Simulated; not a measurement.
# How long does CCSD(T) take for Al2H3SO?

Al2H3SO has 7 atoms, and is taken here with a charge of −1 and with spin multiplicity 1. A run at the CCSD(T)/def2-TZVPPD level (238 basis functions) took 3.1 min, on 2 threads of an Intel Xeon 6975P-C (Granite Rapids). Every run below took under five minutes.

Neighbour distances: Al–S 2.13 to 2.42 Å, Al–O 1.77 Å, Al–H 1.60 to 1.61 Å, O–H 0.96 Å. Single points, run with an electronic-structure code. Settings: def2-TZVPPD (238 functions). Hardware for each run: 2 threads of an Intel Xeon 6975P-C (Granite Rapids).
- PBE-D4: 3.2 s; energy −959.78214 hartree
- r²SCAN-D4: 7.0 s; energy −960.18299 hartree
- B3LYP-D4: 5.5 s; energy −960.38065 hartree
- PBE0-D4: 5.5 s; energy −959.85565 hartree, HOMO–LUMO gap 3.03 eV
- ωB97M-V: 13 s; energy −960.22436 hartree
- CCSD(T) (16 frozen orbitals): 3.1 min; energy −958.83106 hartree, correlation energy −0.65250 hartree

With matching settings and hardware, r²SCAN-D4 took about 2.2 times as long as PBE-D4, ωB97M-V about 3.9 times and CCSD(T) about 59 times.

The CCSD(T) run was launched with `dft run in.yaml --threads 2 --pin off --events-out ev --progress --plain --max-ram 4352MiB`.

Each time is the wall time of a single run on a shared host, where other jobs can slow it. The program was a development build of December 2026, and later builds may differ in speed. Unless noted, its times include a search for a lower state from other starts. Results belong to these settings; their convergence is not shown here.
